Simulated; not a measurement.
# In12As12H30: results and run times by method

In12As12H30 has 54 atoms, and is taken here as neutral and with spin multiplicity 1. A run at the PBE0-D4/def2-SVP level (846 basis functions) finished in 10 s, on one NVIDIA H100 GPU and 11 threads of an AMD EPYC 7R13 (Zen 3), building on an earlier run. Every run below took under a minute.

Neighbour distances: In–As 2.62 to 2.76 Å, In–H 1.74 to 1.75 Å, As–H 1.53 Å. Single points, computed with an electronic-structure code. Settings: def2-SVP (846 functions); no search from other starts; density fitting; core potential; started from an earlier run. Each one ran with one NVIDIA H100 GPU and 11 threads of an AMD EPYC 7R13 (Zen 3).

| Method | Energy (hartree) | HOMO–LUMO gap (eV) | Dipole (D) | Wall time | Notes |
| --- | --- | --- | --- | --- | --- |
| PBE-D4 | −29123.40978 | 3.10 | 1.78 | 8.0 s | also forces |
| r²SCAN-D4 | −29128.23679 | 3.52 | 1.85 | 9.5 s | also forces |
| PBE0-D4 | −29124.24945 | 4.72 | – | 10 s |  |

No ratio to PBE-D4 is drawn for r²SCAN-D4 or PBE0-D4, because of different settings or a start from an earlier run.

The PBE0-D4 run was launched with `dft run in.yaml --threads 11 --pin off --events-out ev --progress --plain --max-ram 174080MiB --backend cuda --devices 0, --max-vram 75GiB`.

Times are wall-clock times, each measured once on a shared host, where other jobs can slow it. The program was a development build of December 2026, and later builds may differ in speed. The results hold for the settings shown, and need not be converged.
